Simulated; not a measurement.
The cost of calculations on Si2PH5F

Si2PH5F (SMILES F[SiH3].[SiH][PH]) has 9 atoms, and is taken here as neutral and with spin multiplicity 2. A run at the r²SCAN-D4/def2-SVP level (93 basis functions) took 2.0 s, on 2 threads of an Intel Xeon 6975P-C (Granite Rapids).

Neighbour distances: Si–P 2.14 Å, Si–F 1.61 Å, P–H 1.39 Å, Si–H 1.45 to 1.48 Å. No bond of normal length joins SiH3F and SiPH2, which come within 2.99 Å. Single points, run with an electronic-structure code. Settings: unrestricted. Each run used 2 threads of an Intel Xeon 6975P-C (Granite Rapids).

Method     Basis                    Energy (hartree)  Wall time  Notes
r²SCAN-D4  def2-SVP (93 functions)  −1022.64681       2.0 s      no search from other starts
HF         STO-3G (37 functions)    −1008.96303       0.50 s

No cost ratio is given, since the runs differ in settings. ⟨S²⟩ of the unrestricted determinant reaches 1.16, against 0.75 for a pure spin state.

The r²SCAN-D4/def2-SVP run was launched with:
    dft run input.yaml --threads 2 --pin off --max-ram 4350MiB --events-out events.jsonl --progress --plain --runs-dir runs

Times are wall-clock times, each measured once on a shared host, where other jobs can slow it. The program was a development build of December 2026, and later builds may differ in speed. Unless noted, its times include a search for a lower state from other starts. The results hold for the settings shown, and need not be converged.
